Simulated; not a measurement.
# ReS2 at 2 levels of theory: results, times and hardware

The system is a crystal of composition ReS2. A run at the r²SCAN+U level (3 atoms, 6×6×6 k mesh) took 28 s, on 4 threads of an Arm Neoverse N1. Every run below took under a minute.

Cell: 3 atoms, space group Fm-3m, edges of 4.203 Å, angles of 60°, 17.50 Å³ per atom. Single points with forces, stress and populations, computed with an electronic-structure code. Settings: a 6×6×6 k mesh; spin-polarised.

| Method | Basis | Gap (eV) | Pressure (GPa) | Net moment (μB) | Wall time | Hardware | Notes |
| --- | --- | --- | --- | --- | --- | --- | --- |
| PBE | PAW, 420 eV | none | −11.9 | 0.75 | 3.5 s | 1 thread, Arm Neoverse V1 |  |
| r²SCAN+U | PAW, 500 eV | none | −11.8 | 0.86 | 28 s | 4 threads, Arm Neoverse N1 | U = 2.5 eV on Re |

No ratio is drawn from the two times, since the runs differ in hardware and settings.

The r²SCAN+U run was launched with `dft run input.yaml --threads 4 --pin off --max-ram 6144MiB --backend cpu --events-out ev --progress --plain --runs-dir out`.

Times are wall-clock times, each measured once on a shared host, where other jobs can slow it. The program was a development build of December 2026, and later builds may differ in speed. The results hold for the settings shown, and need not be converged.
